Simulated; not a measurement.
# What HF and r²SCAN cost for MgZnSiO

MgZnSiO (SMILES [Mg]1[O+]2[Zn][Si-]12) has 4 atoms, and is taken here as neutral and with spin multiplicity 3, which need not be its ground state. A run at the r²SCAN-D4/def2-SVP level (81 basis functions) took 7.2 s, on 1 thread of an Arm Neoverse V1.

Neighbour distances include: Zn–Si 2.66 Å, Zn–O 2.25 Å, Mg–Si 2.84 Å, Si–O 1.63 Å. Single points, computed with an electronic-structure code. Settings: unrestricted. Each one ran with 1 thread of an Arm Neoverse V1.

| Method | Basis | Energy (hartree) | Wall time | Notes |
| --- | --- | --- | --- | --- |
| r²SCAN-D4 | def2-SVP (81 functions) | −2343.58172 | 7.2 s | no search from other starts |
| HF | STO-3G (41 functions) | −2313.96659 | 12 s |  |

No ratio is drawn from the two times, since the runs differ in settings. ⟨S²⟩ of the unrestricted determinant reaches 3.52, against 2.00 for a pure spin state.

The r²SCAN-D4/def2-SVP run was launched with `dft run input.yaml --threads 1 --pin off --max-ram 2610MiB --events-out events.jsonl --progress --plain --runs-dir runs`.

Each time is the wall time of a single run on a host shared with other jobs, which makes it rough. The times of the program are those of a development build of December 2026. Unless noted, its times include a search for a lower state from other starts. The results hold for the settings shown, and need not be converged.
